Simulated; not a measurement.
# C28H12MnN5: results and run times by method

C28H12MnN5 has 46 atoms, and is taken here as neutral and with spin multiplicity 3, which need not be its ground state. A run at the PBE0-D4/def2-SVP level (553 basis functions) took 14 s, on one NVIDIA H100 GPU and 2 threads of an AMD EPYC 7R13 (Zen 3), building on an earlier run. Every run below took under a minute.

Neighbour distances: Mn–N 1.52 to 2.11 Å, C–N 1.37 Å, C–C 1.22 to 1.44 Å, C–H 1.07 to 1.09 Å. Single points, computed with an electronic-structure code. Settings: def2-SVP (553 functions); unrestricted; no search from other starts; density fitting; started from an earlier run. Hardware for each run: one NVIDIA H100 GPU and 2 threads of an AMD EPYC 7R13 (Zen 3).
- BLYP-D4: 5.5 s; energy −2497.41903 hartree
- PBE-D4: 11 s; energy −2495.89738 hartree
- r²SCAN-D4: 15 s; energy −2496.89869 hartree
- HF: 10 s; energy −2487.89608 hartree
- CAM-B3LYP-D4: 15 s; energy −2496.98556 hartree
- PBE0-D4: 14 s; energy −2495.90003 hartree

No ratio to PBE-D4 is drawn for r²SCAN-D4, CAM-B3LYP-D4 or PBE0-D4, because of a start from an earlier run. ⟨S²⟩ of the unrestricted determinant reaches 6.69, against 2.00 for a pure spin state.

The PBE0-D4 run was launched with `dft run in.yaml --threads 2 --pin off --events-out ev --progress --plain --max-ram 22528MiB --backend cuda --devices 0, --max-vram 18GiB`.

Times are wall-clock times, each measured once on a shared host, where other jobs can slow it. Other jobs may have used the GPU too. The times of the program are those of a development build of December 2026. Results belong to these settings; their convergence is not shown here.
